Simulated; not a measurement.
# What r²SCAN and PBE0 cost for CH4ClFMoO3

CH4ClFMoO3 (SMILES C[O][Mo](=[O])([OH])([F])[Cl]) has 11 atoms, and is taken here as neutral and with spin multiplicity 3, which need not be its ground state. A run at the PBE0/def2-SVPD level (205 basis functions) needed 71 s, on 2 threads of an Arm Neoverse V1. Every run below took under five minutes.

Neighbour distances include: Mo–Cl 2.33 Å, Mo–F 1.87 Å, Mo–O 1.65 to 1.88 Å, C–O 1.39 Å. Single point, computed with an electronic-structure code. Settings: def2-SVPD (205 functions); unrestricted; core potential. PBE0 took 71 s on 2 threads of an Arm Neoverse V1. Result: energy −893.55297 hartree.

Another geometry was used too. Neighbour distances include: Mo–Cl 2.25 Å, Mo–F 1.81 Å, Mo–O 1.65 to 1.79 Å, C–O 1.38 Å. Single point, computed with an electronic-structure code. Settings: def2-SVP (139 functions); unrestricted; no search from other starts; core potential. r²SCAN-D4 took 9.9 s on 2 threads of an Arm Neoverse V1. Result: energy −893.87677 hartree.

The PBE0/def2-SVPD run was launched with `dft run input.yaml --threads 2 --pin off --max-ram 6090MiB --events-out events.jsonl --progress --plain --runs-dir runs`.

Each time is the wall time of a single run on a host shared with other jobs, which makes it rough. The program was a development build of December 2026, and later builds may differ in speed. Unless noted, its times include a search for a lower state from other starts. Results belong to these settings; their convergence is not shown here.
